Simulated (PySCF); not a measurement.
# Timings for C5H5S: LDA and M06-2X

C5H5S (SMILES CC#CC[C]=S) has 11 atoms, and is taken here as neutral and with spin multiplicity 2. A run at the M06-2X/def2-TZVP level (222 basis functions) took 1.8 min in PySCF, on 1 thread of an Intel Xeon at 2.5 GHz.

Neighbour distances: C–S 1.57 Å, C–C 1.21 to 1.48 Å, C–H 1.10 to 1.11 Å. Single points, computed with PySCF 2.14.0 (with in-house routines). Settings: def2-TZVP (222 functions); unrestricted; density fitting. Each run used 1 thread of an Intel Xeon at 2.5 GHz.
- LDA: 49 s; energy −588.51118 hartree, dipole 2.00 D
- M06-2X: 1.8 min; energy −591.56638 hartree, dipole 1.98 D

No cost ratio is given, since the runs differ in settings.

Times are wall-clock times, each measured once on a host shared with other jobs, which makes it rough. Results belong to these settings; their convergence is not shown here.
